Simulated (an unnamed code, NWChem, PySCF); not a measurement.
# How long does CCSD(T) take for CH7BN2?

CH7BN2 (SMILES CB(N)N) has 11 atoms, and is taken here as neutral and with spin multiplicity 1. A run at the CCSD(T)/def2-QZVPP level (438 basis functions) took 27 s in the unnamed code, on one NVIDIA H100 GPU and 2 threads of an AMD EPYC 7R13 (Zen 3).

Neighbour distances: B–N 1.42 Å, B–C 1.58 Å, N–H 1.00 Å, C–H 1.09 to 1.10 Å. Single points, computed with the unnamed code.

| Method | Basis | Energy (hartree) | Correlation energy (hartree) | HOMO–LUMO gap (eV) | Dipole (D) | Wall time | Hardware | Notes |
| --- | --- | --- | --- | --- | --- | --- | --- | --- |
| LDA | def2-TZVPP (222 functions) | −175.26309 | – | 5.52 | – | 1.2 s | 2 threads, AMD EPYC 7R13 (Zen 3) |  |
| BLYP-D4 | def2-TZVPP (222 functions) | −176.78163 | – | 5.29 | – | 2.0 s | 2 threads, AMD EPYC 7R13 (Zen 3) |  |
| B97M-V | def2-TZVPP (222 functions) | −176.84045 | – | 5.98 | – | 6.5 s | 2 threads, AMD EPYC 7R13 (Zen 3) |  |
| r²SCAN-D4 | def2-TZVPP (222 functions) | −176.74273 | – | 6.53 | 1.09 | 3.7 s | 2 threads, AMD EPYC 7R13 (Zen 3) | also forces |
| HSE06-D4 | def2-TZVPP (222 functions) | −176.62646 | – | 6.85 | – | 2.8 s | 2 threads, AMD EPYC 7R13 (Zen 3) |  |
| PBE0-D4 | def2-TZVPP (222 functions) | −176.63724 | – | 7.62 | – | 2.8 s | 2 threads, AMD EPYC 7R13 (Zen 3) |  |
| r²SCAN0-D4 | def2-TZVPP (222 functions) | −176.72629 | – | 8.35 | – | 4.2 s | 2 threads, AMD EPYC 7R13 (Zen 3) |  |
| B2PLYP | def2-TZVPP (222 functions) | −176.69443 | – | – | – | 4.8 s | 2 threads, AMD EPYC 7R13 (Zen 3) | 4 frozen orbitals |
| RPA@PBE | def2-TZVPP (222 functions) | −176.83215 | −1.16571 | – | – | 6.0 s | 2 threads, AMD EPYC 7R13 (Zen 3) | 4 frozen orbitals |
| CCSD(T) | def2-TZVPP (222 functions) | −176.47530 | −0.77269 | – | – | 4.0 s | 1 × NVIDIA H100 + 2 threads, AMD EPYC 7R13 (Zen 3) | 4 frozen orbitals |
| CCSD(T) | def2-QZVPP (438 functions) | −176.52759 | −0.81605 | – | – | 27 s | 1 × NVIDIA H100 + 2 threads, AMD EPYC 7R13 (Zen 3) | 4 frozen orbitals |

On like hardware and at like settings, B97M-V/def2-TZVPP took about 3.3 times as long as BLYP-D4/def2-TZVPP, and B2PLYP/def2-TZVPP about 2.5 times. No ratio to BLYP-D4/def2-TZVPP is drawn for the other higher levels, because of different hardware or settings or possibly different loads on the hosts.

Another geometry was used too. Neighbour distances: B–N 1.42 Å, B–C 1.59 Å, N–H 1.01 Å, C–H 1.10 Å. NMR calculations, run with PySCF 2.14.0 (with in-house routines). Settings: pcSseg-2 (242 functions); density fitting. Each run used 1 thread of an Arm Neoverse N1.

| Method | Mean C shielding (ppm) | Mean H shielding (ppm) | HOMO–LUMO gap (eV) |
| --- | --- | --- | --- |
| PBE | 179.9 | 30.03 | 5.17 |
| B3LYP | 179.3 | 30.24 | 6.72 |

Neighbour distances: B–N 1.42 Å, B–C 1.58 Å, N–H 1.00 Å, C–H 1.09 to 1.10 Å. Single points with forces, run with NWChem 7.3.0. Each one ran with 1 thread of an Intel Xeon 6975P-C (Granite Rapids).

| Method | Basis | Energy (hartree) | HOMO–LUMO gap (eV) | Dipole (D) | Notes |
| --- | --- | --- | --- | --- | --- |
| TPSS | pcseg-1 | −176.76196 | – | – |  |
| B3LYP | 6-31G* (74 functions) | −176.76468 | 8.19 | 1.21 | Cartesian functions |

Another geometry was used too. Neighbour distances: B–N 1.33 to 1.65 Å, B–C 1.58 Å, N–H 1.01 to 1.02 Å, C–H 1.09 to 1.10 Å. The geometry need not be a minimum. Single points, computed with the unnamed code. Each run used 4 threads of an Intel Xeon at 2.5 GHz.

| Method | Basis | Energy (hartree) | Correlation energy (hartree) | Wall time | Notes |
| --- | --- | --- | --- | --- | --- |
| PBE-D4 | def2-TZVPP (222 functions) | −176.54297 | – | 2.6 s |  |
| MP2 | def2-QZVPP (438 functions) | −176.39570 | −0.76997 | 29 s | 4 frozen orbitals |

No cost ratio is given, since the runs differ in settings.

The CCSD(T)/def2-QZVPP run was launched with `dft run in.yaml --threads 2 --pin off --events-out ev --progress --plain --max-ram 22528MiB --backend cuda --devices 0, --max-vram 18GiB`.

Times are wall-clock times, each measured once on a host shared with other jobs, which makes it rough. Other jobs may have used the GPU too. The times of the unnamed code are those of a development build of December 2026. Unless noted, its times include a search for a lower state from other starts. Results belong to these settings; their convergence is not shown here.
